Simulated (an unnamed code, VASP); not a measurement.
How long does r²SCAN take for SrSnI4?

The system is a crystal of composition SrSnI4. A relaxation of cell and atoms at the r²SCAN+rVV10 level (6 atoms, 4×4×2 k mesh) needed 62 min in VASP, with 1 MPI rank on an Intel Xeon.

Starting cell: 6 atoms, space group P4/mmm, edges of 5.742, 5.742 and 9.777 Å, angles of 90°, 53.72 Å³ per atom. Relaxation of cell and atoms, computed with VASP 6.6.1. Settings: plane waves to 550 eV with PAW (I, Sn_d, Sr_sv); a 4×4×2 k mesh; no spin polarisation. r²SCAN+rVV10 took 62 min with 1 MPI rank on an Intel Xeon. Result: relaxed volume 55.24 Å³/atom, no gap.

The time of r²SCAN+rVV10 includes a first relaxation with PBE, which took 15 min.

Starting cell: 6 atoms, space group P1, edges of 5.738, 5.719 and 9.749 Å, angles of 90.2°, 90.3° and 88.9°, 53.30 Å³ per atom. Relaxation of cell and atoms, run with the unnamed code. Settings: plane waves to 420 eV with PAW; a 4×4×2 k mesh; no spin polarisation; PBEsol. Result: relaxed volume 47.35 Å³/atom, gap 2.28 eV.

Each step of the r²SCAN+rVV10 run was launched with:
    mpirun -np 1 vasp_std > vasp.out

Times are wall-clock times, each measured once on a shared host, where other jobs can slow it. The unnamed code was a development build of December 2026. Gaps are read on the k mesh, which can miss the band edges. Results belong to these settings; their convergence is not shown here.
